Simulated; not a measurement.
# What HF and r²SCAN cost for GeSiH5O2Cl

GeSiH5O2Cl (SMILES O[SiH2][GeH]([OH])[Cl]) has 10 atoms, and is taken here as neutral and with spin multiplicity 1. A run at the r²SCAN-D4/def2-SVP level (121 basis functions) took 3.6 s, on 2 threads of an AMD EPYC 7R43 (Zen 3). Every run below took under ten seconds.

Neighbour distances include: Ge–Cl 2.14 Å, Ge–Si 2.37 Å, Ge–O 1.79 Å, Si–O 1.61 Å. Single points, run with an electronic-structure code. Each one ran with 2 threads of an AMD EPYC 7R43 (Zen 3).

| Method | Basis | Energy (hartree) | HOMO–LUMO gap (eV) | Wall time | Notes |
| --- | --- | --- | --- | --- | --- |
| r²SCAN-D4 | def2-SVP (121 functions) | −2979.50346 | 5.63 | 3.6 s | no search from other starts |
| HF | STO-3G (51 functions) | −2942.62091 | – | 0.55 s |  |

No cost ratio is given, since the runs differ in settings.

The r²SCAN-D4/def2-SVP run was launched with `dft run input.yaml --threads 2 --pin off --max-ram 4350MiB --events-out events.jsonl --progress --plain --runs-dir runs`.

Times are wall-clock times, each measured once on a host shared with other jobs, which makes it rough. The times of the program are those of a development build of December 2026. Unless noted, its times include a search for a lower state from other starts. The results hold for the settings shown, and need not be converged.
